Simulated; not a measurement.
How long does r²SCAN take for C2H5BF?

C2H5BF (SMILES CB[CH]F) has 9 atoms, and is taken here as neutral and with spin multiplicity 2. A run at the r²SCAN-D4/def2-SVP level (81 basis functions) needed 1.9 s, on 2 threads of an Arm Neoverse V1.

Neighbour distances: C–F 1.34 Å, B–C 1.51 to 1.57 Å, C–H 1.09 Å, B–H 1.17 Å. Single points, computed with an electronic-structure code. Settings: unrestricted. Hardware for each run: 2 threads of an Arm Neoverse V1.

Method     Basis                    Energy (hartree)  Wall time  Notes
r²SCAN-D4  def2-SVP (81 functions)  −203.58899        1.9 s      no search from other starts
HF         STO-3G (25 functions)    −200.09424        0.10 s

No ratio is drawn from the two times, since the runs differ in settings.

The r²SCAN-D4/def2-SVP run was launched with:
    dft run input.yaml --threads 2 --pin off --max-ram 4350MiB --events-out events.jsonl --progress --plain --runs-dir runs

Times are wall-clock times, each measured once on a host shared with other jobs, which makes it rough. The program was a development build of December 2026, and later builds may differ in speed. Unless noted, its times include a search for a lower state from other starts. Results belong to these settings; their convergence is not shown here.
